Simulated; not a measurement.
# The cost of calculations on C4H4F4

C4H4F4 (SMILES FC1CC(F)(F)C1F) has 12 atoms, and is taken here as neutral and with spin multiplicity 1. A run at the RPA@PBE/def2-TZVPP level (304 basis functions) needed 11 s, on 4 threads of an Arm Neoverse V1. Every run below took under five minutes.

Neighbour distances: C–F 1.34 to 1.37 Å, C–C 1.53 to 1.54 Å, C–H 1.09 Å. Single points, computed with an electronic-structure code. Each run used 4 threads of an Arm Neoverse V1.

| Method | Basis | Energy (hartree) | Correlation energy (hartree) | HOMO–LUMO gap (eV) | Dipole (D) | Wall time | Notes |
| --- | --- | --- | --- | --- | --- | --- | --- |
| BLYP-D4 | def2-TZVPP (304 functions) | −554.32763 | – | 7.18 | – | 3.2 s |  |
| revPBE-D4 | def2-TZVPP (304 functions) | −554.25816 | – | 7.13 | – | 2.9 s |  |
| B97M-V | def2-TZVPP (304 functions) | −554.27253 | – | 7.98 | – | 15 s |  |
| r²SCAN-D4 | def2-TZVPP (304 functions) | −554.16113 | – | 7.91 | 1.75 | 7.5 s | also forces |
| HF | aug-pcseg-2 (460 functions) | −551.73262 | – | – | – | 91 s |  |
| HSE06-D4 | def2-TZVPP (304 functions) | −553.83502 | – | 9.08 | – | 5.5 s |  |
| PBE0-D4 | def2-TZVPP (304 functions) | −553.86002 | – | 9.87 | – | 4.9 s |  |
| r²SCANh-D4 | def2-TZVPP (304 functions) | −554.13285 | – | 8.91 | – | 8.5 s |  |
| PBE-QIDH | def2-TZVPP (304 functions) | −553.77970 | – | – | – | 11 s | 8 frozen orbitals |
| MP2 | def2-TZVPP (304 functions) | −553.39275 | −1.63456 | – | – | 7.0 s | 8 frozen orbitals |
| RPA@PBE | def2-TZVPP (304 functions) | −554.16767 | −2.50375 | – | – | 11 s | 8 frozen orbitals |
| CCSD(T) | def2-SVP (132 functions) | −552.41802 | −1.33438 | – | – | 32 s | 8 frozen orbitals |

At the same numerical settings on the same kind of machine, PBE-QIDH/def2-TZVPP took about 3.5 times as long as BLYP-D4/def2-TZVPP, MP2/def2-TZVPP about 2.2 times and RPA@PBE/def2-TZVPP about 3.5 times. No ratio to BLYP-D4/def2-TZVPP is drawn for r²SCAN-D4/def2-TZVPP or CCSD(T)/def2-SVP, since the runs differ in settings.

The RPA@PBE/def2-TZVPP run was launched with `dft run in.yaml --threads 4 --pin off --events-out ev --progress --plain --max-ram 11315MiB`.

Times are wall-clock times, each measured once on a shared host, where other jobs can slow it. The program was a development build of December 2026, and later builds may differ in speed. Unless noted, its times include a search for a lower state from other starts. Results belong to these settings; their convergence is not shown here.
